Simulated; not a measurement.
# The cost of calculations on Au2Ag2

Au2Ag2 has 4 atoms, and is taken here as neutral and with spin multiplicity 5, which need not be its ground state. A run at the RPA@PBE/def2-TZVP level (160 basis functions) finished in 15 s, on 4 threads of an Arm Neoverse V2, building on an earlier run. Every run below took under five minutes.

Neighbour distances: Au–Au 2.94 Å, Au–Ag 3.02 Å, Ag–Ag 3.06 Å. Single points, computed with an electronic-structure code. Settings: def2-TZVP (160 functions); unrestricted; no search from other starts; core potential; started from an earlier run. Each run used 4 threads of an Arm Neoverse V2.

| Method | Energy (hartree) | Correlation energy (hartree) | Wall time | Notes |
| --- | --- | --- | --- | --- |
| PBE-D4 | −565.52766 | – | 10 s |  |
| B97M-V | −565.36132 | – | 82 s |  |
| r²SCAN-D4 | −565.62098 | – | 36 s |  |
| LC-ωPBE | −565.43250 | – | 15 s |  |
| PBE0-D4 | −565.37393 | – | 13 s |  |
| ωB97M-V | −565.06250 | – | 79 s |  |
| MP2 | −563.54879 | −1.76529 | 4.6 s | no frozen orbitals |
| RPA@PBE | −563.99453 | −2.39149 | 15 s | no frozen orbitals |

No ratio to PBE-D4 is drawn for the higher levels, because of a start from an earlier run.

The RPA@PBE run was launched with `dft run in.yaml --threads 4 --pin off --events-out ev --progress --plain --max-ram 3916MiB`.

Times are wall-clock times, each measured once on a host shared with other jobs, which makes it rough. The times of the program are those of a development build of December 2026. The results hold for the settings shown, and need not be converged.
